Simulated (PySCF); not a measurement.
What PBE and PBE0 cost for C6H8O2S

C6H8O2S (SMILES C#CC1CCS(=O)(=O)C1) has 17 atoms, and is taken here as neutral and with spin multiplicity 1. An NMR calculation at the PBE0/pcSseg-1 level (200 basis functions) finished in 26 s in PySCF, on 1 thread of an Arm Neoverse V2. Every run below took under five minutes.

Neighbour distances: S–O 1.44 Å, C–S 1.83 Å, C–C 1.20 to 1.54 Å, C–H 1.05 to 1.10 Å. NMR calculations, run with PySCF 2.14.0 (with in-house routines). Settings: density fitting.

Method  Basis                     Mean C shielding (ppm)  Mean H shielding (ppm)  HOMO–LUMO gap (eV)  Wall time  Hardware                   Notes
PBE     6-311G** (218 functions)  127.9                   29.42                   6.04                87 s       1 thread, Arm Neoverse N1
PBE0    pcSseg-1 (200 functions)  128.5                   29.01                   8.27                26 s       1 thread, Arm Neoverse V2  also field gradients

No ratio is drawn from the two times, since the runs differ in hardware and settings.

Each time is the wall time of a single run on a host shared with other jobs, which makes it rough. The results hold for the settings shown, and need not be converged.
